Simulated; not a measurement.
# Timings for KSbO2: PBE, HSE06 and more

The system is a crystal of composition KSbO2. A run at the HSE06 level (4 atoms, 6×6×4 k mesh) needed 1.7 min, on 2 threads of an Arm Neoverse V1. Every run below took under five minutes.

Cell: 4 atoms, space group P4/mmm, edges of 3.612, 3.612 and 4.763 Å, angles of 90°, 15.53 Å³ per atom. Single points with forces and stress, run with an electronic-structure code. Settings: no spin polarisation.

| Method | Basis | k mesh | Gap (eV) | Pressure (GPa) | Wall time | Hardware | Notes |
| --- | --- | --- | --- | --- | --- | --- | --- |
| PBE | PAW, 420 eV | 6×6×4 | none | 2.7 | 1.4 s | 4 threads, Arm Neoverse N1 |  |
| r²SCAN | PAW, 500 eV | 8×8×6 | none | 0.0 | 8.2 s | 2 threads, Arm Neoverse V1 | also bands on a path |
| HSE06 | PAW, 420 eV | 6×6×4 | none | −0.9 | 1.7 min | 2 threads, Arm Neoverse V1 | also bands on a path and fields on a grid |
| PBE0 | PAW, 420 eV | 6×6×4 | 0.60 | −1.0 | 84 s | 2 threads, Arm Neoverse V1 |  |

No ratio to PBE is drawn for r²SCAN, HSE06 or PBE0, since the runs differ in hardware or settings. PBE0 gives a gap of 0.60 eV where PBE gives none.

The starting cell is the same as above. Relaxation of cell and atoms, run with an electronic-structure code. Settings: plane waves to 420 eV with PAW; a 4×4×4 k mesh; no spin polarisation. HSE06 took 77 s on 2 threads of an Arm Neoverse V1. Result: relaxed volume 15.42 Å³/atom, gap 0.13 eV.

Starting cell: 4 atoms, space group P4/mmm, edges of 3.650, 3.650 and 4.804 Å, angles of 90°, 16.00 Å³ per atom. Relaxations of cell and atoms, run with an electronic-structure code. Settings: a 6×6×6 k mesh; no spin polarisation. Each run used 2 threads of an Arm Neoverse V1.

| Method | Basis | Relaxed volume (Å³/atom) | Gap (eV) | Wall time |
| --- | --- | --- | --- | --- |
| LDA | PAW, 420 eV | 14.77 | none | 10 s |
| r²SCAN | PAW, 500 eV | 15.53 | none | 20 s |

No cost ratio is given, since the runs differ in settings.

The HSE06 (single point) run was launched with `dft run input.yaml --threads 2 --pin off --max-ram 2211MiB --backend cpu --events-out ev --progress --plain --runs-dir out`.

Times are wall-clock times, each measured once on a shared host, where other jobs can slow it. The times of the program are those of a development build of December 2026. Gaps are read on the k mesh, which can miss the band edges. Results belong to these settings; their convergence is not shown here.
